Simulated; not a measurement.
# The cost of calculations on Al48N47

The system is a supercell of composition Al48N47 with a charge of +3 per cell. A run at the HSE06 level (95 atoms, 1×1×1 shifted k mesh) took 21 s, on one NVIDIA GB300 GPU and 8 threads of an Arm Neoverse V2.

Cell: 95 atoms, edges of 9.341, 10.787 and 9.967 Å, angles of 90°, 10.57 Å³ per atom. Single points with forces, populations and analysis of states, computed with an electronic-structure code. Settings: a 1×1×1 shifted k mesh; no spin polarisation; symmetry off.

| Method | Basis | Gap (eV) | Largest force (eV/Å) | Wall time | Hardware |
| --- | --- | --- | --- | --- | --- |
| LDA | PAW, 420 eV | 1.85 | 0.117 | 4.2 s | 1 × NVIDIA H100 + 4 threads, AMD EPYC 7R13 (Zen 3) |
| PBE | PAW, 420 eV | 1.88 | 0.048 | 4.4 s | 1 × NVIDIA H100 + 4 threads, AMD EPYC 7R13 (Zen 3) |
| r²SCAN | PAW, 500 eV | 2.20 | 0.119 | 6.6 s | 1 × NVIDIA H100 + 4 threads, AMD EPYC 7R13 (Zen 3) |
| HSE06 | PAW, 420 eV | 2.89 | 0.249 | 21 s | 1 × NVIDIA GB300 + 8 threads, Arm Neoverse V2 |
| PBE0 | PAW, 420 eV | 3.62 | 0.251 | 24 s | 1 × NVIDIA H100 + 4 threads, AMD EPYC 7R13 (Zen 3) |

No ratio to PBE is drawn for r²SCAN, HSE06 or PBE0, because of different hardware or settings or a GPU on a shared host. The gap is 1.01 eV wider with HSE06 than with PBE.

The HSE06 run was launched with `dft run in.yaml --threads 8 --pin off --max-ram 118750MiB --runs-dir r --events-out ev --progress --plain --backend cuda --devices 0,`.

Each time is the wall time of a single run on a host shared with other jobs, which makes it rough. Other jobs may have used the GPU too. The program was a development build of December 2026, and later builds may differ in speed. Gaps lie between the cell's highest filled and lowest empty level on the k mesh. The results hold for the settings shown, and need not be converged.
